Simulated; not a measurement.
# What HF and r²SCAN cost for C6H5NOS

C6H5NOS (SMILES C=Cc1cc(C=O)ns1) has 14 atoms, and is taken here as neutral and with spin multiplicity 1. A run at the r²SCAN-D4/def2-SVP level (155 basis functions) finished in 2.1 s, on 4 threads of an Arm Neoverse V2. Every run below took under ten seconds.

Neighbour distances include: N–S 1.61 Å, C–S 1.74 Å, C–O 1.20 Å, C–N 1.32 Å. Single points, run with an electronic-structure code. Each one ran with 4 threads of an Arm Neoverse V2.
- r²SCAN-D4 (def2-SVP, 155 functions; no search from other starts): 2.1 s; energy −759.15295 hartree
- HF (STO-3G, 54 functions): 0.22 s; energy −748.00552 hartree

No ratio is drawn from the two times, since the runs differ in settings.

The r²SCAN-D4/def2-SVP run was launched with `dft run input.yaml --threads 4 --pin off --max-ram 7830MiB --events-out events.jsonl --progress --plain --runs-dir runs`.

Each time is the wall time of a single run on a host shared with other jobs, which makes it rough. The times of the program are those of a development build of December 2026. Unless noted, its times include a search for a lower state from other starts. Results belong to these settings; their convergence is not shown here.
